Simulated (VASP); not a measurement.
# How long does r²SCAN take for LiCl?

The system is a crystal of composition LiCl. A run at the r²SCAN level (12 atoms, 4×4×4 k mesh) took 4.0 min in VASP, with 1 MPI rank on an Intel Xeon 6975P-C (Granite Rapids).

Cell: 12 atoms, space group Pm-3n, edges of 6.782 Å, angles of 90°, 26.00 Å³ per atom. Single points, computed with VASP 6.6.1. Settings: plane waves to 520 eV with PAW (Cl, Li_sv); a 4×4×4 k mesh; no spin polarisation. Hardware for each run: 1 MPI rank on an Intel Xeon 6975P-C (Granite Rapids).
- PBE: 60 s; gap 5.36 eV
- r²SCAN: 4.0 min; gap 5.97 eV

No ratio is drawn from the two times, since the runs differ in settings. The gap is 0.61 eV wider with r²SCAN than with PBE. The time of r²SCAN includes a first step with PBE, which took 51 s. A busy host probably lengthened the run of PBE.

Each step of the r²SCAN run was launched with `mpirun -np 1 vasp_std > vasp.out`.

Each time is the wall time of a single run on a host shared with other jobs, which makes it rough. Gaps are read on the k mesh, which can miss the band edges. The results hold for the settings shown, and need not be converged.
